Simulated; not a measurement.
# What r²SCAN and CCSD(T) cost for C2H5Zn

C2H5Zn (SMILES [CH2][CH2][ZnH]) has 8 atoms, and is taken here as neutral and with spin multiplicity 2. A run at the CCSD(T)/def2-SVP level (84 basis functions) took 6.9 s, on 2 threads of an AMD EPYC 9R45 (Zen 5). Every run below took under ten seconds.

Neighbour distances: Zn–C 1.98 Å, C–C 1.46 Å, Zn–H 1.55 Å, C–H 1.09 to 1.10 Å. Single points, run with an electronic-structure code. Settings: unrestricted. Hardware for each run: 2 threads of an AMD EPYC 9R45 (Zen 5).
- PBE0 (def2-TZVPD, 170 functions; also forces): 2.3 s; energy −1858.21481 hartree, dipole 0.79 D
- MP2 (def2-TZVPP, 196 functions; 7 frozen orbitals): 1.8 s; energy −1857.57859 hartree, correlation energy −1.17841 hartree
- CCSD(T) (def2-SVP, 84 functions; 7 frozen orbitals): 6.9 s; energy −1856.74316 hartree, correlation energy −0.67491 hartree

No ratio to PBE0/def2-TZVPD is drawn for MP2/def2-TZVPP or CCSD(T)/def2-SVP, since the runs differ in settings.

Another geometry was used too. Neighbour distances: Zn–C 2.47 Å, C–C 1.35 Å, Zn–H 1.65 Å, C–H 1.08 Å. Single point, run with an electronic-structure code. Settings: def2-SVP (84 functions); unrestricted; no search from other starts. r²SCAN-D4 took 0.94 s on 2 threads of an AMD EPYC 9R45 (Zen 5). Result: energy −1858.13121 hartree.

The CCSD(T)/def2-SVP run was launched with `dft run input.yaml --threads 2 --pin off --max-ram 4350MiB --events-out events.jsonl --progress --plain --runs-dir runs`.

Times are wall-clock times, each measured once on a host shared with other jobs, which makes it rough. The program was a development build of December 2026, and later builds may differ in speed. Unless noted, its times include a search for a lower state from other starts. The results hold for the settings shown, and need not be converged.
